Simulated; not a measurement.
# Timings for Zn31S33: PBE, HSE06 and more

The system is a supercell of composition Zn31S33 with a charge of +2 per cell. A run at the HSE06 level (64 atoms, 1×1×1 k mesh) took 50 s, on one NVIDIA H100 GPU and 2 threads of an AMD EPYC 7R13 (Zen 3).

Cell: 64 atoms, edges of 10.713 Å, angles of 90°, 19.21 Å³ per atom. Single points with forces, populations and analysis of states, computed with an electronic-structure code. Settings: no spin polarisation. Each run used one NVIDIA H100 GPU and 2 threads of an AMD EPYC 7R13 (Zen 3).

| Method | Basis | k mesh | Gap (eV) | Largest force (eV/Å) | Wall time | Notes |
| --- | --- | --- | --- | --- | --- | --- |
| PBE | PAW, 420 eV | 1×1×1 shifted | 1.04 | 0.056 | 5.3 s | symmetry off |
| PBEsol | PAW, 420 eV | 1×1×1 | 0.70 | 0.144 | 4.1 s |  |
| r²SCAN | PAW, 500 eV | 1×1×1 shifted | 1.17 | 0.141 | 10 s | symmetry off |
| HSE06 | PAW, 420 eV | 1×1×1 | 1.47 | 0.449 | 50 s |  |

No ratio to PBE is drawn for r²SCAN or HSE06, since the runs differ in settings. From PBEsol to HSE06 the gap goes from 0.70 to 1.47 eV.

The HSE06 run was launched with `dft run in.yaml --threads 2 --pin off --max-ram 20900MiB --runs-dir r --events-out ev --progress --plain --backend cuda --devices 0, --max-vram 18GiB`.

Times are wall-clock times, each measured once on a shared host, where other jobs can slow it. Other jobs may have used the GPU too. The times of the program are those of a development build of December 2026. Gaps lie between the cell's highest filled and lowest empty level on the k mesh. Results belong to these settings; their convergence is not shown here.
